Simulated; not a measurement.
# What PBE and PBE0 cost for C15H14S3

C15H14S3 has 32 atoms, and is taken here with a charge of +1 and with spin multiplicity 2. A run at the PBE0-D4/def2-TZVP level (660 basis functions) took 15 s, on one NVIDIA H100 GPU and 2 threads of an AMD EPYC 7R13 (Zen 3).

Neighbour distances: C–S 1.73 to 1.76 Å, C–C 1.38 to 1.50 Å, C–H 1.10 to 1.11 Å. Single points, run with an electronic-structure code. Settings: def2-TZVP (660 functions); unrestricted; no search from other starts; density fitting. Hardware for each run: one NVIDIA H100 GPU and 2 threads of an AMD EPYC 7R13 (Zen 3).

| Method | Energy (hartree) | Wall time | Notes |
| --- | --- | --- | --- |
| PBE-D4 | −1773.40399 | 7.5 s | started from an earlier run |
| PBE0-D4 | −1773.53523 | 15 s |  |

No cost ratio is given, since the runs differ in settings.

The PBE0-D4 run was launched with `dft run in.yaml --threads 2 --pin off --events-out ev --progress --plain --max-ram 32768MiB --backend cuda --devices 0, --max-vram 18GiB`.

Times are wall-clock times, each measured once on a shared host, where other jobs can slow it. Other jobs may have used the GPU too. The program was a development build of December 2026, and later builds may differ in speed. Results belong to these settings; their convergence is not shown here.
